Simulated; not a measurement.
# How long does HSE06 take for HfGa31O48?

The system is a supercell of composition HfGa31O48 with a charge of +1 per cell. A run at the HSE06 level (80 atoms, 1×1×1 k mesh) took 2.0 min, on 8 threads of an Intel Xeon Platinum 8259CL (Cascade Lake), building on an earlier run. Every run below took under five minutes.

Cell: 80 atoms, edges of 10.798 Å, angles of 55.9°, 10.06 Å³ per atom. Single points with forces, run with an electronic-structure code. Settings: no spin polarisation. Each one ran with 8 threads of an Intel Xeon Platinum 8259CL (Cascade Lake).

| Method | Basis | k mesh | Gap (eV) | Largest force (eV/Å) | Wall time | Notes |
| --- | --- | --- | --- | --- | --- | --- |
| PBE | PAW (an earlier set), 420 eV | 2×2×2 shifted | 3.06 | 0.064 | 60 s | started from an earlier run; also populations and analysis of states |
| r²SCAN | PAW (an earlier set), 500 eV | 1×1×1 | 3.31 | 0.066 | 15 s |  |
| HSE06 | PAW (an earlier set), 420 eV | 1×1×1 | 4.40 | 0.124 | 2.0 min | started from an earlier run; also populations and analysis of states |

No ratio to PBE is drawn for r²SCAN or HSE06, since the runs differ in settings.

The HSE06 run was launched with `dft run input.yaml --threads 8 --pin off --max-ram 19783MiB --backend cpu --events-out ev --progress --plain --runs-dir out`.

Each time is the wall time of a single run on a shared host, where other jobs can slow it. The times of the program are those of a development build of December 2026. Gaps lie between the cell's highest filled and lowest empty level on the k mesh. The 1×1×1 mesh is coarse, and a denser one would cost more. Results belong to these settings; their convergence is not shown here.
